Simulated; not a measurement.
The cost of calculations on CH4AlPSi

CH4AlPSi (SMILES [CH3][AlH][Si]#P) has 8 atoms, and is taken here as neutral and with spin multiplicity 1. A run at the r²SCAN-D4/def2-SVP level (88 basis functions) finished in 1.4 s, on 1 thread of an Intel Xeon 6975P-C (Granite Rapids). Every run below took under ten seconds.

Neighbour distances include: Si–P 2.03 Å, Al–Si 2.38 Å, Al–C 2.00 Å, Al–H 1.58 Å. Single points, computed with an electronic-structure code. Each one ran with 1 thread of an Intel Xeon 6975P-C (Granite Rapids).

Method     Basis                    Energy (hartree)  Wall time  Notes
r²SCAN-D4  def2-SVP (88 functions)  −913.33007        1.4 s      no search from other starts
HF         STO-3G (36 functions)    −901.13559        0.16 s

No ratio is drawn from the two times, since the runs differ in settings.

The r²SCAN-D4/def2-SVP run was launched with:
    dft run input.yaml --threads 1 --pin off --max-ram 2610MiB --events-out events.jsonl --progress --plain --runs-dir runs

Each time is the wall time of a single run on a host shared with other jobs, which makes it rough. The program was a development build of December 2026, and later builds may differ in speed. Unless noted, its times include a search for a lower state from other starts. The results hold for the settings shown, and need not be converged.
